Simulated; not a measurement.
# The cost of calculations on CH2BSSi

CH2BSSi (SMILES BC1=[Si]=[S+]1) has 6 atoms, and is taken here with a charge of +1 and with spin multiplicity 1. A run at the CCSD(T)/def2-TZVP level (148 basis functions) needed 19 s, on 1 thread of an Arm Neoverse V2.

Neighbour distances include: Si–S 2.26 Å, C–S 1.66 Å, Si–C 1.96 Å, B–C 1.47 Å. Single points, run with an electronic-structure code. Hardware for each run: 1 thread of an Arm Neoverse V2.

| Method | Basis | Energy (hartree) | Wall time | Notes |
| --- | --- | --- | --- | --- |
| r²SCAN-D4 | def2-SVP (74 functions) | −751.12922 | 1.5 s | no search from other starts |
| HF | STO-3G (30 functions) | −741.48159 | 0.12 s |  |

No cost ratio is given, since the runs differ in settings.

Another geometry was used too. Neighbour distances include: Si–S 2.20 Å, C–S 1.67 Å, Si–C 1.94 Å, B–C 1.50 Å. Single point, run with an electronic-structure code. Settings: def2-TZVP (148 functions). CCSD(T) (12 frozen orbitals) took 19 s on 1 thread of an Arm Neoverse V2. Result: energy −750.45573 hartree, correlation energy −0.55046 hartree.

The CCSD(T)/def2-TZVP run was launched with `dft run input.yaml --threads 1 --pin off --max-ram 2610MiB --events-out events.jsonl --progress --plain --runs-dir runs`.

Times are wall-clock times, each measured once on a shared host, where other jobs can slow it. The program was a development build of December 2026, and later builds may differ in speed. Unless noted, its times include a search for a lower state from other starts. Results belong to these settings; their convergence is not shown here.
